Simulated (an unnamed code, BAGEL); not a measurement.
# Timings for CH5GaO: HF and PBE0

CH5GaO has 8 atoms, and is taken here with a charge of +1 and with spin multiplicity 2. A run at the PBE0/def2-TZVPD level (176 basis functions) took 21 s in the unnamed code, on 2 threads of an Intel Xeon at 2.5 GHz (Skylake/Cascade Lake).

Neighbour distances include: Ga–O 1.79 Å, Ga–C 1.96 Å, Ga–H 1.56 Å, O–H 0.96 Å. Single point, run with the unnamed code. Settings: def2-TZVPD (176 functions); unrestricted. PBE0 took 21 s on 2 threads of an Intel Xeon at 2.5 GHz (Skylake/Cascade Lake). Result: energy −2040.50511 hartree.

Another geometry was used too. Neighbour distances include: Ga–O 1.72 Å, Ga–C 2.02 Å, Ga–H 1.57 Å, O–H 0.95 Å. Single point, run with BAGEL 1.2.2. Settings: 6-31G* (70 functions); unrestricted; density fitting with qzvpp-jkfit. HF took 6.3 s on 1 thread of an Arm Neoverse N1. Result: energy −2038.25980 hartree.

The PBE0/def2-TZVPD run was launched with `dft run input.yaml --threads 2 --pin off --max-ram 4350MiB --events-out events.jsonl --progress --plain --runs-dir runs`.

Each time is the wall time of a single run on a shared host, where other jobs can slow it. The unnamed code was a development build of December 2026, and later builds may differ in speed. Unless noted, its times include a search for a lower state from other starts. The results hold for the settings shown, and need not be converged.
